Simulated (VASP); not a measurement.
What LDA and r²SCAN cost for Yb

The system is a crystal of composition Yb. A run at the r²SCAN level (2 atoms, 6×6×6 k mesh) needed 36 min in VASP, with 1 MPI rank on an Intel Xeon.

Starting cell: 2 atoms, space group Fd-3m, edges of 5.715 Å, angles of 60°, 65.98 Å³ per atom. Relaxation of cell and atoms, run with VASP 6.6.1. Settings: plane waves to 600 eV with PAW (Yb); a 10×10×10 k mesh; no spin polarisation. LDA took 32 min with 1 MPI rank on an Intel Xeon. Result: relaxed volume 64.37 Å³/atom, no gap.

Another cell: 2 atoms, space group Fd-3m, edges of 6.110 Å, angles of 60°, 80.64 Å³ per atom. Single point with fields on a grid, run with VASP 6.6.1. Settings: plane waves to 800 eV with PAW (Yb); a 6×6×6 k mesh; no spin polarisation. r²SCAN took 36 min with 1 MPI rank on an Intel Xeon. Result: no gap, pressure −0.5 GPa.

The time of r²SCAN includes a first step with PBE, which took 8.8 min.

Each step of the r²SCAN run was launched with:
    mpirun -np 1 vasp_std > vasp.out

Times are wall-clock times, each measured once on a shared host, where other jobs can slow it. The results hold for the settings shown, and need not be converged.
